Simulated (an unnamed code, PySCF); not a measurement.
C5H5FP2 at 3 levels of theory: results, times and hardware

C5H5FP2 (SMILES Cc1pccc(F)p1) has 13 atoms, and is taken here as neutral and with spin multiplicity 1. A TDDFT calculation at the PBE0/def2-SVPD level (211 basis functions) needed 30 s in PySCF, on 1 thread of an Arm Neoverse V1.

Neighbour distances: C–P 1.73 to 1.74 Å, C–F 1.36 Å, C–C 1.38 to 1.51 Å, C–H 1.08 to 1.09 Å. TDDFT calculations with polarisability, computed with PySCF 2.14.0 (with in-house routines). Settings: density fitting. Each one ran with 1 thread of an Arm Neoverse V1.

Method  Basis                         Lowest singlet excitation (eV)  HOMO–LUMO gap (eV)  Wall time  Notes
revPBE  ANO-RCC-VDZP (145 functions)  3.81                            3.39                14 s       3 singlets and 2 triplets; Tamm–Dancoff; continuum solvent, dimethylsulfoxide
PBE0    def2-SVPD (211 functions)     4.05                            5.02                30 s       6 singlets and 2 triplets

No cost ratio is given, since the runs differ in settings.

Neighbour distances: C–P 1.73 to 1.74 Å, C–F 1.36 Å, C–C 1.38 to 1.51 Å, C–H 1.08 to 1.09 Å. Single point, run with the unnamed code. Settings: def2-SVP (145 functions); no search from other starts. r²SCAN-D4 result: energy −975.42475 hartree.

The r²SCAN-D4/def2-SVP run was launched with:
    dft run input.yaml --threads 4 --pin off --max-ram 7830MiB --events-out events.jsonl --progress --plain --runs-dir runs

Times are wall-clock times, each measured once on a host shared with other jobs, which makes it rough. The unnamed code was a development build of December 2026. Results belong to these settings; their convergence is not shown here.
